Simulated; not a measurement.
# What PBEsol and r²SCAN cost for Cs6B2Pb8I24

The system is a supercell of composition Cs6B2Pb8I24. A run at the r²SCAN level (40 atoms, 1×1×1 shifted k mesh) finished in 8.4 s, on one NVIDIA GB300 GPU and 8 threads of an Arm Neoverse V2.

Cell: 40 atoms, edges of 12.510 Å, angles of 90°, 48.95 Å³ per atom. Single point with forces, populations and analysis of states, run with an electronic-structure code. Settings: plane waves to 500 eV with PAW; a 1×1×1 shifted k mesh; no spin polarisation; symmetry off. r²SCAN took 8.4 s on one NVIDIA GB300 GPU and 8 threads of an Arm Neoverse V2. Result: gap 1.97 eV, largest force 0.233 eV/Å.

Starting cell: 40 atoms, edges of 12.510 Å, angles of 90°, 48.95 Å³ per atom. Its atoms' positions may differ from those above. Relaxation of the atoms, computed with an electronic-structure code. Further output: populations. Settings: plane waves to 420 eV with PAW; a 1×1×1 shifted k mesh; no spin polarisation; symmetry off. PBEsol took 26 s on one NVIDIA GB200 GPU and 8 threads of an Arm Neoverse V2. Result: gap 1.78 eV.

The r²SCAN run was launched with `dft run in.yaml --threads 8 --pin off --max-ram 118750MiB --runs-dir r --events-out ev --progress --plain --backend cuda --devices 0,`.

Times are wall-clock times, each measured once on a host shared with other jobs, which makes it rough. Other jobs may have used the GPU too. The program was a development build of December 2026, and later builds may differ in speed. Gaps lie between the cell's highest filled and lowest empty level on the k mesh. Results belong to these settings; their convergence is not shown here.
